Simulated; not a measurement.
# VGe3 at 2 levels of theory: results, times and hardware

The system is a crystal of composition VGe3. A run at the r²SCAN level (4 atoms, 12×12×6 k mesh) finished in 65 s, on 1 thread of an Intel Xeon Platinum 8259CL (Cascade Lake).

Cell: 4 atoms, space group Cmmm, edges of 2.932, 2.932 and 8.048 Å, angles of 90°, 90° and 104.1°, 16.78 Å³ per atom. Single points with forces and stress, computed with an electronic-structure code. Settings: a 12×12×6 k mesh; no spin polarisation.
- PBE (plane waves to 420 eV with PAW; also bands on a path, DOS, Bader charges, populations and fields on a grid): 64 s on 1 thread of an Intel Xeon Platinum 8488C (Sapphire Rapids); no gap, pressure 0.0 GPa, largest force 0.002 eV/Å
- r²SCAN (plane waves to 500 eV with PAW): 65 s on 1 thread of an Intel Xeon Platinum 8259CL (Cascade Lake); no gap, pressure −2.6 GPa, largest force 0.092 eV/Å

No cost ratio is given, since the runs differ in hardware and settings.

The r²SCAN run was launched with `dft run input.yaml --threads 1 --pin off --max-ram 2560MiB --backend cpu --events-out ev --progress --plain --runs-dir out`.

Each time is the wall time of a single run on a shared host, where other jobs can slow it. The times of the program are those of a development build of December 2026. Results belong to these settings; their convergence is not shown here.
